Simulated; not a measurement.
# How long does HSE06 take for BeAl31N32?

The system is a supercell of composition BeAl31N32. A relaxation of the atoms at the HSE06 level (64 atoms, 1×1×1 shifted k mesh) took 20 s, on one NVIDIA GB200 GPU and 8 threads of an Arm Neoverse V2. Every run below took under a minute.

Starting cell: 64 atoms, edges of 8.755 Å, angles of 90°, 10.49 Å³ per atom. Relaxation of the atoms, computed with an electronic-structure code. Further output: populations and analysis of states. Settings: plane waves to 420 eV with PAW; a 1×1×1 shifted k mesh; spin-polarised; symmetry off. HSE06 took 20 s on one NVIDIA GB200 GPU and 8 threads of an Arm Neoverse V2. Result: gap 2.33 eV, net moment 1.00 μB.

Starting cell: 64 atoms, edges of 8.755 Å, angles of 90°, 10.49 Å³ per atom. Its atoms' positions may differ from those above. Relaxation of the atoms, run with an electronic-structure code. Further output: populations. Settings: plane waves to 420 eV with PAW; a 1×1×1 shifted k mesh; spin-polarised; symmetry off. PBEsol took 8.4 s on one NVIDIA GB200 GPU and 8 threads of an Arm Neoverse V2. Result: gap 0.40 eV, net moment 1.00 μB.

The HSE06 run was launched with `dft run in.yaml --threads 8 --pin off --max-ram 118750MiB --runs-dir r --events-out ev --progress --plain --backend cuda --devices 0, --max-vram 170GiB`.

Each time is the wall time of a single run on a host shared with other jobs, which makes it rough. Other jobs may have used the GPU too. The times of the program are those of a development build of December 2026. With spin, its times can include a search for a lower state. Gaps lie between the cell's highest filled and lowest empty level on the k mesh. The 1×1×1 mesh is coarse, and a denser one would cost more. Results belong to these settings; their convergence is not shown here.
